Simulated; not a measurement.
# The cost of calculations on MnPt5P

The system is a crystal of composition MnPt5P. A run at the r²SCAN level (7 atoms, 10×10×6 k mesh) finished in 67 s, on 2 threads of an Intel Xeon 6975P-C (Granite Rapids).

Cell: 7 atoms, space group P4/mmm, edges of 3.937, 3.937 and 6.957 Å, angles of 90°, 15.41 Å³ per atom. Single points with forces, stress, bands on a path and populations, run with an electronic-structure code. Settings: a 10×10×6 k mesh; spin-polarised. Each one ran with 2 threads of an Intel Xeon 6975P-C (Granite Rapids).
- PBE (plane waves to 420 eV with PAW): 27 s; no gap, pressure 0.0 GPa, largest force 0.001 eV/Å, net moment 4.55 μB
- r²SCAN (plane waves to 500 eV with PAW): 67 s; no gap, pressure −3.7 GPa, largest force 0.084 eV/Å, net moment 4.77 μB

No cost ratio is given, since the runs differ in settings.

Starting cell: 14 atoms, space group P4/mmm, edges of 3.908, 3.908 and 13.875 Å, angles of 90°, 15.14 Å³ per atom. Relaxation of cell and atoms, computed with an electronic-structure code. Further output: populations. Settings: plane waves to 500 eV with PAW; a 10×10×4 k mesh; spin-polarised; started from an earlier run. r²SCAN took 11 min on 4 threads of an Arm Neoverse V1. Result: relaxed volume 15.14 Å³/atom, no gap.

The r²SCAN (single point) run was launched with `dft run input.yaml --threads 2 --pin off --max-ram 5120MiB --backend cpu --events-out ev --progress --plain --runs-dir out`.

Each time is the wall time of a single run on a shared host, where other jobs can slow it. The program was a development build of December 2026, and later builds may differ in speed. With spin, its times can include a search for a lower state. Some runs may not have reached the lowest state. The results hold for the settings shown, and need not be converged.
